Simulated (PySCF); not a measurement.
# The cost of calculations on CH2OY

CH2OY has 5 atoms, and is taken here with a charge of +3 and with spin multiplicity 1. A run at the CAM-B3LYP level (69 basis functions) finished in 2.8 s in PySCF, on 2 threads of an Intel Xeon at 2.6 GHz (Ice Lake), building on an earlier run. Every run below took under ten seconds.

Neighbour distances: Y–O 2.04 Å, Y–C 3.31 Å, C–O 1.27 Å, C–H 1.11 Å. Single points with forces, run with PySCF 2.14.0. Settings: Y def2-SVP with ECP28, O def2-SVP, C def2-SVP, H def2-SVP (69 functions); density fitting; started from an earlier run. Each run used 2 threads of an Intel Xeon at 2.6 GHz (Ice Lake).
- BP86: 2.7 s; energy −151.46555 hartree, HOMO–LUMO gap 3.26 eV
- CAM-B3LYP: 2.8 s; energy −151.33975 hartree, HOMO–LUMO gap 8.10 eV

No cost ratio is given, because of a start from an earlier run.

The CAM-B3LYP run was launched with `OMP_NUM_THREADS=2 python run.py`.

Each time is the wall time of a single run on a shared host, where other jobs can slow it. Results belong to these settings; their convergence is not shown here.
